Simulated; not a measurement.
# How long does CCSD(T) take for Si2NH5?

Si2NH5 has 8 atoms, and is taken here with a charge of +1 and with spin multiplicity 2. A run at the CCSD(T)/def2-TZVPP level (185 basis functions) needed 8.0 min, on 2 threads of an Arm Neoverse V2.

Neighbour distances: Si–N 1.72 to 1.75 Å, Si–H 1.48 to 1.54 Å, N–H 1.01 Å. Single points, run with an electronic-structure code. Settings: unrestricted. Each one ran with 2 threads of an Arm Neoverse V2.

| Method | Basis | Energy (hartree) | Correlation energy (hartree) | Wall time | Notes |
| --- | --- | --- | --- | --- | --- |
| PBE-D4 | def2-TZVPP (185 functions) | −636.09601 | – | 3.9 s |  |
| r²SCAN-D4 | def2-TZVPP (185 functions) | −636.37803 | – | 8.0 s |  |
| B3LYP-D4 | def2-TZVPP (185 functions) | −636.51832 | – | 5.5 s |  |
| PBE0-D4 | def2-TZVPP (185 functions) | −636.15261 | – | 4.4 s |  |
| ωB97M-V | def2-TZVPP (185 functions) | −636.38905 | – | 13 s |  |
| B2PLYP | def2-TZVPP (185 functions) | −636.17704 | – | 9.5 s | 11 frozen orbitals |
| MP2 | def2-QZVPP (347 functions) | −635.45095 | −0.44470 | 30 s | 11 frozen orbitals |
| CCSD(T) | def2-TZVPP (185 functions) | −635.45804 | −0.47274 | 8.0 min | 11 frozen orbitals |

No ratio to PBE-D4/def2-TZVPP is drawn for the higher levels, because of different settings or searches for a lower state.

The CCSD(T)/def2-TZVPP run was launched with `dft run in.yaml --threads 2 --pin off --events-out ev --progress --plain --max-ram 4352MiB`.

Each time is the wall time of a single run on a host shared with other jobs, which makes it rough. The times of the program are those of a development build of December 2026. Unless noted, its times include a search for a lower state from other starts. Results belong to these settings; their convergence is not shown here.
